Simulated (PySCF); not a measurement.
Timings for C8H10ClN: revPBE and PBE0

C8H10ClN (SMILES N#CC1C2CCC(Cl)CC12) has 20 atoms, and is taken here as neutral and with spin multiplicity 1. An NMR calculation at the PBE0/pcSseg-1 level (227 basis functions) needed 46 s in PySCF, on 1 thread of an Arm Neoverse V1. Every run below took under a minute.

Neighbour distances: C–Cl 1.79 Å, C–N 1.15 Å, C–C 1.42 to 1.53 Å, C–H 1.08 to 1.09 Å. NMR calculation, computed with PySCF 2.14.0 (with in-house routines). Settings: pcSseg-1 (227 functions); density fitting. PBE0 took 46 s on 1 thread of an Arm Neoverse V1. Result: mean C shielding 145.1 ppm, mean H shielding 29.69 ppm, HOMO–LUMO gap 8.28 eV.

Another geometry was used too. Neighbour distances: C–Cl 1.78 Å, C–N 1.15 Å, C–C 1.43 to 1.53 Å, C–H 1.09 to 1.10 Å. NMR calculation, run with PySCF 2.14.0 (with in-house routines). Settings: 6-31G* (164 functions); density fitting. revPBE took 51 s on 1 thread of an Arm Neoverse V1. Result: mean C shielding 153.9 ppm, mean H shielding 30.25 ppm, HOMO–LUMO gap 6.36 eV.

Times are wall-clock times, each measured once on a host shared with other jobs, which makes it rough. Results belong to these settings; their convergence is not shown here.
